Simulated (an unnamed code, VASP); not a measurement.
# The cost of calculations on HgIn

The system is a crystal of composition HgIn. A run at the PBE0 level (2 atoms, 3×3×3 k mesh) took 56 s in VASP, with 1 MPI rank on an Intel Xeon 6975P-C (Granite Rapids).

Cell: 2 atoms, space group Pm-3m, edges of 3.834 Å, angles of 90°, 28.19 Å³ per atom. Single points, run with VASP 6.6.1. Settings: no spin polarisation.

| Method | Basis | k mesh | Gap (eV) | Pressure (GPa) | Wall time | Hardware | Notes |
| --- | --- | --- | --- | --- | --- | --- | --- |
| PBE | PAW (Hg, In_d), 520 eV | 5×5×5 | none | −1.1 | 16 s | 1 MPI rank, Intel Xeon Platinum 8488C (Sapphire Rapids) | also fields on a grid |
| r²SCAN | PAW (Hg, In_d), 520 eV | 5×5×5 | none | −2.4 | 39 s | 1 MPI rank, Intel Xeon Platinum 8488C (Sapphire Rapids) |  |
| PBE0 | PAW (Hg, In_d), 400 eV | 3×3×3 | none | −2.9 | 56 s | 1 MPI rank, Intel Xeon 6975P-C (Granite Rapids) |  |

No ratio to PBE is drawn for r²SCAN or PBE0, since the runs differ in hardware or settings. The times of r²SCAN and PBE0 include a first step with PBE, which took 8.0 s and 2.8 s.

Starting cell: 2 atoms, space group Pm-3m, edges of 3.274 Å, angles of 90°, 17.55 Å³ per atom. Relaxation of cell and atoms, run with the unnamed code. Settings: plane waves to 500 eV with PAW; a 6×6×6 k mesh; no spin polarisation; r²SCAN. Result: relaxed volume 26.19 Å³/atom, no gap.

Each step of the PBE0 run was launched with `mpirun -np 1 vasp_std > vasp.out`.

Each time is the wall time of a single run on a host shared with other jobs, which makes it rough. The 3×3×3 mesh is coarse, and a denser one would cost more. The results hold for the settings shown, and need not be converged.
